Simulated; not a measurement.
# AlBH2OCl2: results and run times by method

AlBH2OCl2 has 7 atoms, and is taken here with a charge of +1 and with spin multiplicity 2. A run at the ωB97X/cc-pVDZ level (92 basis functions) needed 14 s, on 2 threads of an Arm Neoverse V1. Every run below took under a minute.

Neighbour distances: Al–Cl 2.07 Å, Al–O 1.66 Å, B–O 1.34 Å, B–H 1.20 Å. Single points, run with an electronic-structure code. Settings: unrestricted. Each one ran with 2 threads of an Arm Neoverse V1.

| Method | Basis | Energy (hartree) | Wall time | Notes |
| --- | --- | --- | --- | --- |
| PBEsol-D3(BJ) | 6-31++G** (114 functions) | −1261.03799 | 3.9 s | no search from other starts |
| ωB97X | cc-pVDZ (92 functions) | −1263.89362 | 14 s | also forces |

No cost ratio is given, since the runs differ in settings.

The ωB97X/cc-pVDZ run was launched with `dft run in.yaml --threads 2 --pin off --events-out ev --progress --plain --max-ram 4352MiB`.

Times are wall-clock times, each measured once on a shared host, where other jobs can slow it. The program was a development build of December 2026, and later builds may differ in speed. Unless noted, its times include a search for a lower state from other starts. The results hold for the settings shown, and need not be converged.
